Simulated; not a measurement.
How long does HSE06 take for CaZn31Se32?

The system is a supercell of composition CaZn31Se32. A run at the HSE06 level (64 atoms, 1×1×1 shifted k mesh) took 41 s, on one NVIDIA GB200 GPU and 8 threads of an Arm Neoverse V2.

Cell: 64 atoms, edges of 11.267 Å, angles of 90°, 22.35 Å³ per atom. Single point with forces, populations and analysis of states, computed with an electronic-structure code. Settings: plane waves to 420 eV with PAW; a 1×1×1 shifted k mesh; no spin polarisation; symmetry off. HSE06 took 41 s on one NVIDIA GB200 GPU and 8 threads of an Arm Neoverse V2. Result: gap 3.64 eV, largest force 0.082 eV/Å.

Starting cell: 64 atoms, edges of 11.267 Å, angles of 90°, 22.35 Å³ per atom. Its atoms' positions may differ from those above. Relaxation of the atoms, run with an electronic-structure code. Further output: populations. Settings: plane waves to 420 eV with PAW; a 1×1×1 shifted k mesh; no spin polarisation; symmetry off. PBEsol took 4.1 s on one NVIDIA GB200 GPU and 8 threads of an Arm Neoverse V2. Result: gap 2.43 eV.

The HSE06 run was launched with:
    dft run in.yaml --threads 8 --pin off --max-ram 118750MiB --runs-dir r --events-out ev --progress --plain --backend cuda --devices 0, --max-vram 170GiB

Times are wall-clock times, each measured once on a host shared with other jobs, which makes it rough. Other jobs may have used the GPU too. The times of the program are those of a development build of December 2026. Gaps lie between the cell's highest filled and lowest empty level on the k mesh. The results hold for the settings shown, and need not be converged.
